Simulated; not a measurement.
Timings for C3H5NSe: PBE, CCSD(T) and more

C3H5NSe (SMILES C=C[Se]C=N) has 10 atoms, and is taken here as neutral and with spin multiplicity 1. A run at the CCSD(T)/def2-TZVPP level (242 basis functions) finished in 2.6 min, on 4 threads of an Arm Neoverse V2. Every run below took under five minutes.

Neighbour distances include: C–Se 1.89 to 1.90 Å, C–N 1.26 Å, C–C 1.32 Å, N–H 1.02 Å. Single points, run with an electronic-structure code. Each one ran with 4 threads of an Arm Neoverse V2.

Method     Basis                       Energy (hartree)  Correlation energy (hartree)  HOMO–LUMO gap (eV)  Dipole (D)  Wall time  Notes
PBE-D4     def2-TZVPP (242 functions)  −2573.07778       –                             3.93                2.46        1.9 s      also forces
r²SCAN-D4  def2-TZVPP (242 functions)  −2573.53602       –                             4.31                2.61        3.6 s      also forces
PBE0-D4    def2-TZVPP (242 functions)  −2573.16074       –                             5.96                –           2.3 s
ωB97M-V    def2-TZVPP (242 functions)  −2573.43671       –                             10.19               2.71        8.5 s      also forces
ωB97X-V    def2-TZVPP (242 functions)  −2573.36894       –                             10.38               –           6.0 s
B2PLYP     def2-TZVPP (242 functions)  −2573.11972       –                             –                   –           4.4 s      13 frozen orbitals
MP2        def2-QZVPP (467 functions)  −2572.17668       −1.30510                      –                   –           19 s       13 frozen orbitals
CCSD(T)    def2-TZVPP (242 functions)  −2571.84802       −1.03158                      –                   –           2.6 min    13 frozen orbitals

On like hardware and at like settings, r²SCAN-D4/def2-TZVPP took about 1.9 times as long as PBE-D4/def2-TZVPP, and ωB97M-V/def2-TZVPP about 4.4 times. No ratio to PBE-D4/def2-TZVPP is drawn for the other higher levels, since the runs differ in settings.

The CCSD(T)/def2-TZVPP run was launched with:
    dft run in.yaml --threads 4 --pin off --events-out ev --progress --plain --max-ram 10444MiB

Times are wall-clock times, each measured once on a shared host, where other jobs can slow it. The times of the program are those of a development build of December 2026. Unless noted, its times include a search for a lower state from other starts. The results hold for the settings shown, and need not be converged.
